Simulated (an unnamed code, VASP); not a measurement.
# CaPb3Se4 at 2 levels of theory: results, times and hardware

The system is a crystal of composition CaPb3Se4. A relaxation of cell and atoms at the r²SCAN+rVV10 level (8 atoms, 6×6×6 k mesh) finished in 3.5 min in the unnamed code, on 4 threads of an Arm Neoverse V1.

Starting cell: 8 atoms, space group I-42m, edges of 8.251 Å, angles of 132.2°, 132.2° and 69.8°, 37.73 Å³ per atom. Relaxation of cell and atoms, run with the unnamed code. Further output: fields on a grid. Settings: plane waves to 500 eV with PAW; a 6×6×6 k mesh; no spin polarisation. r²SCAN+rVV10 took 3.5 min on 4 threads of an Arm Neoverse V1. Result: relaxed volume 38.16 Å³/atom, gap 1.07 eV.

The cell is the same as at the start above. Single point with forces, stress and fields on a grid, computed with VASP 6.6.1. Settings: plane waves to 500 eV with PAW (Ca_sv, Pb_d, Se); a 6×6×6 k mesh; no spin polarisation; PBEsol, with 1 MPI rank on an Intel Xeon (Emerald Rapids). Result: gap 0.83 eV, pressure 0.0 GPa, largest force 0.012 eV/Å.

The r²SCAN+rVV10 run was launched with `dft run input.yaml --threads 4 --pin off --max-ram 4608MiB --backend cpu --events-out ev --progress --plain --runs-dir out`.

Each time is the wall time of a single run on a shared host, where other jobs can slow it. The times of the unnamed code are those of a development build of December 2026. Gaps are read on the k mesh, which can miss the band edges. The results hold for the settings shown, and need not be converged.
